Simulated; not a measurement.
# What PBE and CCSD(T) cost for C2H5BN

C2H5BN has 9 atoms, and is taken here with a charge of −1 and with spin multiplicity 1. A run at the CCSD(T)/def2-TZVPPD level (233 basis functions) needed 8.1 min, on 2 threads of an Arm Neoverse V1. Every run below took under ten minutes.

Neighbour distances include: C–N 1.38 Å, B–N 1.57 Å, C–C 1.34 Å, B–C 1.56 Å. Single points, computed with an electronic-structure code. Settings: def2-TZVPPD (233 functions). Each run used 2 threads of an Arm Neoverse V1.
- PBE-D4: 3.0 s; energy −158.65947 hartree
- r²SCAN-D4: 6.0 s; energy −158.76909 hartree
- B3LYP-D4: 4.3 s; energy −158.88810 hartree
- PBE0-D4: 3.8 s; energy −158.67242 hartree, HOMO–LUMO gap 4.62 eV
- ωB97M-V: 13 s; energy −158.79074 hartree
- CCSD(T) (4 frozen orbitals): 8.1 min; energy −158.51157 hartree, correlation energy −0.72595 hartree

With matching settings and hardware, r²SCAN-D4 took about 2.0 times as long as PBE-D4, ωB97M-V about 4.4 times and CCSD(T) about 160 times.

The CCSD(T) run was launched with `dft run in.yaml --threads 2 --pin off --events-out ev --progress --plain --max-ram 4352MiB`.

Each time is the wall time of a single run on a host shared with other jobs, which makes it rough. The program was a development build of December 2026, and later builds may differ in speed. Unless noted, its times include a search for a lower state from other starts. Results belong to these settings; their convergence is not shown here.
